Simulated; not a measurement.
# Timings for C4H8Li: HF and r²SCAN

C4H8Li has 13 atoms, and is taken here as neutral and with spin multiplicity 2. A run at the r²SCAN-D4/def2-SVP level (105 basis functions) needed 4.2 s, on 2 threads of an Arm Neoverse V1. Every run below took under ten seconds.

Neighbour distances: C–C 1.36 to 1.52 Å, Li–C 2.23 to 2.42 Å, C–H 1.08 to 1.14 Å, Li–H 1.91 Å. Single points, computed with an electronic-structure code. Settings: unrestricted. Each one ran with 2 threads of an Arm Neoverse V1.
- r²SCAN-D4 (def2-SVP, 105 functions; no search from other starts): 4.2 s; energy −164.47181 hartree
- HF (STO-3G, 33 functions): 0.22 s; energy −161.55324 hartree

No cost ratio is given, since the runs differ in settings. ⟨S²⟩ of the unrestricted determinant reaches 0.96, against 0.75 for a pure spin state.

The r²SCAN-D4/def2-SVP run was launched with `dft run input.yaml --threads 2 --pin off --max-ram 4350MiB --events-out events.jsonl --progress --plain --runs-dir runs`.

Each time is the wall time of a single run on a host shared with other jobs, which makes it rough. The times of the program are those of a development build of December 2026. Unless noted, its times include a search for a lower state from other starts. The results hold for the settings shown, and need not be converged.
